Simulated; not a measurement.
# Timings for CH6BNO2: LDA, CCSD(T) and more

CH6BNO2 has 11 atoms, and is taken here as neutral and with spin multiplicity 1. A run at the CCSD(T)/def2-TZVPP level (239 basis functions) took 84 s, on 4 threads of an Intel Xeon Platinum 8375C (Ice Lake).

Neighbour distances include: C–O 1.31 Å, B–O 1.44 Å, C–N 1.32 Å, B–C 1.61 Å. Single points, run with an electronic-structure code. Each run used 4 threads of an Intel Xeon Platinum 8375C (Ice Lake).

| Method | Basis | Energy (hartree) | Correlation energy (hartree) | HOMO–LUMO gap (eV) | Dipole (D) | Wall time | Notes |
| --- | --- | --- | --- | --- | --- | --- | --- |
| LDA | def2-TZVPP (239 functions) | −269.71412 | – | 3.31 | – | 1.6 s |  |
| BLYP-D4 | def2-TZVPP (239 functions) | −271.83256 | – | 3.39 | – | 1.9 s |  |
| B97M-V | def2-TZVPP (239 functions) | −271.84642 | – | 4.13 | – | 4.9 s |  |
| r²SCAN-D4 | def2-TZVPP (239 functions) | −271.74926 | – | 3.94 | 7.14 | 2.9 s | also forces |
| HSE06-D4 | def2-TZVPP (239 functions) | −271.57631 | – | 5.17 | – | 2.4 s |  |
| PBE0-D4 | def2-TZVPP (239 functions) | −271.59032 | – | 5.96 | – | 2.0 s |  |
| ωB97X-V | def2-TZVPP (239 functions) | −271.80372 | – | 10.60 | – | 4.7 s |  |
| B2PLYP | def2-TZVPP (239 functions) | −271.68768 | – | – | – | 4.0 s | 5 frozen orbitals |
| MP2 | def2-QZVPP (465 functions) | −271.38950 | −1.03472 | – | – | 15 s | 5 frozen orbitals |
| RPA@PBE | def2-TZVPP (239 functions) | −271.81525 | −1.53512 | – | – | 3.8 s | 5 frozen orbitals |
| CCSD(T) | def2-TZVPP (239 functions) | −271.37266 | −1.03074 | – | – | 84 s | 5 frozen orbitals |

At the same numerical settings on the same kind of machine, B2PLYP/def2-TZVPP took about 2.5 times as long as LDA/def2-TZVPP, RPA@PBE/def2-TZVPP about 2.3 times and CCSD(T)/def2-TZVPP about 52 times. No ratio to LDA/def2-TZVPP is drawn for r²SCAN-D4/def2-TZVPP or MP2/def2-QZVPP, since the runs differ in settings.

Neighbour distances at the start include: C–O 1.32 Å, B–O 1.44 Å, C–N 1.33 Å, B–C 1.61 Å. Geometry optimisations, computed with an electronic-structure code.

| Method | Basis | Energy (hartree) | Dipole (D) | Wall time | Hardware |
| --- | --- | --- | --- | --- | --- |
| r²SCAN-D4 | def2-SVP (100 functions) | −271.42234 | 6.31 | 2.4 min | 1 thread, Intel Xeon Platinum 8259CL (Cascade Lake) |
| PBE0-D4 | def2-TZVP (191 functions) | −271.58505 | 7.32 | 22 s | 4 threads, Intel Xeon Platinum 8375C (Ice Lake) |

No cost ratio is given, since the runs differ in hardware and settings.

The CCSD(T)/def2-TZVPP run was launched with `dft run in.yaml --threads 4 --pin off --events-out ev --progress --plain --max-ram 10444MiB`.

Each time is the wall time of a single run on a shared host, where other jobs can slow it. The program was a development build of December 2026, and later builds may differ in speed. Unless noted, its times include a search for a lower state from other starts. The results hold for the settings shown, and need not be converged.
